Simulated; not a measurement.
# C4H5S: results and run times by method

C4H5S (SMILES CC#CC[S-]) has 10 atoms, and is taken here with a charge of −1 and with spin multiplicity 1. A run at the r²SCAN-D4/def2-SVPD level (147 basis functions) finished in 2.3 s, on 2 threads of an Intel Xeon at 2.7 GHz.

Neighbour distances: C–S 1.83 Å, C–C 1.20 to 1.45 Å, C–H 1.09 to 1.10 Å. Single points, run with an electronic-structure code. Each one ran with 2 threads of an Intel Xeon at 2.7 GHz.

| Method | Basis | Energy (hartree) | Wall time | Notes |
| --- | --- | --- | --- | --- |
| r²SCAN-D4 | def2-SVPD (147 functions) | −553.23856 | 2.3 s | no search from other starts |
| HF | STO-3G (34 functions) | −545.43045 | 0.24 s |  |

No cost ratio is given, since the runs differ in settings.

The r²SCAN-D4/def2-SVPD run was launched with `dft run input.yaml --threads 2 --pin off --max-ram 5220MiB --events-out events.jsonl --progress --plain --runs-dir runs`.

Times are wall-clock times, each measured once on a shared host, where other jobs can slow it. The times of the program are those of a development build of December 2026. Unless noted, its times include a search for a lower state from other starts. Results belong to these settings; their convergence is not shown here.
